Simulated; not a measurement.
What PBE and r²SCAN cost for IrRh3

The system is a crystal of composition IrRh3. A run at the r²SCAN level (4 atoms, 16×16×6 k mesh) needed 4.1 min, on 1 thread of an Intel Xeon at 2.5 GHz (Skylake/Cascade Lake). Every run below took under five minutes.

Cell: 4 atoms, space group P4/mmm, edges of 2.715, 2.715 and 7.682 Å, angles of 90°, 14.15 Å³ per atom. Single points with forces, stress, bands on a path, DOS, Bader charges and populations, run with an electronic-structure code. Settings: a 16×16×6 k mesh; no spin polarisation. Each one ran with 1 thread of an Intel Xeon at 2.5 GHz (Skylake/Cascade Lake).

Method  Basis        Gap (eV)  Pressure (GPa)  Largest force (eV/Å)  Wall time  Notes
PBE     PAW, 420 eV  none      0.0             0.000                 2.4 min
r²SCAN  PAW, 500 eV  none      −6.5            0.036                 4.1 min    also fields on a grid

No ratio is drawn from the two times, since the runs differ in settings.

The r²SCAN run was launched with:
    dft run input.yaml --threads 1 --pin off --max-ram 2560MiB --backend cpu --events-out ev --progress --plain --runs-dir out

Each time is the wall time of a single run on a shared host, where other jobs can slow it. The program was a development build of December 2026, and later builds may differ in speed. Results belong to these settings; their convergence is not shown here.
